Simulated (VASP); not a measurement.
# Ti4C5: results and run times by method

The system is a slab of composition Ti4C5. A run at the r²SCAN level (9 atoms, 12×12×1 k mesh) needed 48 min in VASP, with 1 MPI rank on an Intel Xeon Platinum 8275CL (Skylake/Cascade Lake).

Cell: 9 atoms, edges of 3.060, 3.060 and 27.746 Å, angles of 90°, 90° and 120°. Single points with forces and stress, computed with VASP 6.6.1. Settings: plane waves to 520 eV with PAW (C, Ti_sv); a 12×12×1 k mesh; no spin polarisation.

| Method | Gap (eV) | Largest force (eV/Å) | Wall time | Hardware |
| --- | --- | --- | --- | --- |
| PBEsol | none | 6.402 | 35 min | 1 MPI rank, virtual AMD Turin |
| r²SCAN | none | 6.839 | 48 min | 1 MPI rank, Intel Xeon Platinum 8275CL (Skylake/Cascade Lake) |

No cost ratio is given, since the runs differ in hardware and settings. The forces show that the atoms are well away from equilibrium. The time of r²SCAN includes a first step with PBE, which took 15 min. A busy host probably lengthened the run of PBEsol.

Each step of the r²SCAN run was launched with `mpirun -np 1 vasp_std > vasp.out`.

Each time is the wall time of a single run on a shared host, where other jobs can slow it. Results belong to these settings; their convergence is not shown here.
